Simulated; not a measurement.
The cost of calculations on Mg3O2

Mg3O2 has 5 atoms, and is taken here as neutral and with spin multiplicity 1. A run at the CCSD(T)/def2-TZVPP level (158 basis functions) finished in 44 s, on 4 threads of an Arm Neoverse V2, building on an earlier run. Every run below took under a minute.

Neighbour distances: Mg–Mg 2.88 to 2.97 Å, Mg–O 1.86 Å. Single points, run with an electronic-structure code. Settings: no search from other starts; started from an earlier run. Each run used 4 threads of an Arm Neoverse V2.

Method     Basis                       Energy (hartree)  Correlation energy (hartree)  HOMO–LUMO gap (eV)  Dipole (D)  Wall time  Notes
PBE-D4     def2-TZVP (158 functions)   −750.34214        –                             1.64                1.61        1.2 s      also forces
r²SCAN-D4  def2-TZVP (158 functions)   −750.70861        –                             1.91                –           2.1 s
HF         def2-TZVP (158 functions)   −748.69507        –                             6.63                –           0.75 s
PBE0-D4    def2-TZVP (158 functions)   −750.37610        –                             2.97                –           1.6 s
ωB97M-V    def2-TZVP (158 functions)   −750.78418        –                             5.93                –           4.7 s
CCSD(T)    def2-TZVPP (158 functions)  −749.82088        −1.12579                      –                   –           44 s       5 frozen orbitals

No ratio to PBE-D4/def2-TZVP is drawn for the higher levels, since the runs differ in settings.

The CCSD(T)/def2-TZVPP run was launched with:
    dft run in.yaml --threads 4 --pin off --events-out ev --progress --plain --max-ram 3916MiB

Each time is the wall time of a single run on a host shared with other jobs, which makes it rough. The program was a development build of December 2026, and later builds may differ in speed. Results belong to these settings; their convergence is not shown here.
